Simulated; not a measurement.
# What r²SCAN and CCSD(T) cost for C2H5GeLiO

C2H5GeLiO has 10 atoms, and is taken here as neutral and with spin multiplicity 1. A run at the CCSD(T)/def2-SVP level (108 basis functions) needed 14 s, on 2 threads of an Arm Neoverse V1. Every run below took under a minute.

Neighbour distances include: Ge–O 2.11 Å, Ge–C 2.07 Å, Li–Ge 2.52 Å, C–O 1.44 Å. Single points, computed with an electronic-structure code. Each run used 2 threads of an Arm Neoverse V1.

| Method | Basis | Energy (hartree) | Correlation energy (hartree) | Wall time | Notes |
| --- | --- | --- | --- | --- | --- |
| MP2 | def2-TZVPP (230 functions) | −2237.26303 | −0.87609 | 6.6 s | 12 frozen orbitals |
| CCSD(T) | def2-SVP (108 functions) | −2236.69822 | −0.75583 | 14 s | 12 frozen orbitals |

No cost ratio is given, since the runs differ in settings.

Another geometry was used too. Neighbour distances include: Ge–O 2.14 Å, Ge–C 2.04 Å, Li–Ge 2.62 Å, C–O 1.41 Å. Single point, computed with an electronic-structure code. Settings: def2-SVP (108 functions); no search from other starts. r²SCAN-D4 took 2.5 s on 2 threads of an Arm Neoverse V1. Result: energy −2238.50386 hartree.

The CCSD(T)/def2-SVP run was launched with `dft run input.yaml --threads 2 --pin off --max-ram 4350MiB --events-out events.jsonl --progress --plain --runs-dir runs`.

Each time is the wall time of a single run on a shared host, where other jobs can slow it. The times of the program are those of a development build of December 2026. Unless noted, its times include a search for a lower state from other starts. The results hold for the settings shown, and need not be converged.
